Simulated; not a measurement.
# Timings for Si52Sb: PBE, HSE06 and more

The system is a supercell of composition Si52Sb. A run at the HSE06 level (53 atoms, 1×1×1 shifted k mesh) took 5.6 min, on 8 threads of an AMD EPYC 7R13 (Zen 3). Every run below took under ten minutes.

Cell: 53 atoms, edges of 11.603 Å, angles of 60°, 20.84 Å³ per atom. Single points with forces, run with an electronic-structure code. Settings: spin-polarised; total moment held. Each run used 8 threads of an AMD EPYC 7R13 (Zen 3).
- PBE (plane waves to 420 eV with PAW (an earlier set); 2×2×2 shifted mesh): 25 s; no gap, largest force 0.536 eV/Å, net moment 1.00 μB
- r²SCAN (plane waves to 500 eV with PAW (an earlier set); 1×1×1 shifted mesh): 2.9 min; gap 0.11 eV, largest force 0.294 eV/Å, net moment 1.00 μB
- HSE06 (plane waves to 420 eV with PAW (an earlier set); 1×1×1 shifted mesh): 5.6 min; largest force 0.445 eV/Å

No ratio to PBE is drawn for r²SCAN or HSE06, since the runs differ in settings. At one k point in this cell, the results of HSE06 may be off.

The HSE06 run was launched with `dft run input.yaml --threads 8 --pin off --max-ram 18841MiB --backend cpu --events-out ev --progress --plain --runs-dir out`.

Times are wall-clock times, each measured once on a host shared with other jobs, which makes it rough. The times of the program are those of a development build of December 2026. With spin, its times can include a search for a lower state. Gaps lie between the cell's highest filled and lowest empty level on the k mesh. Results belong to these settings; their convergence is not shown here.
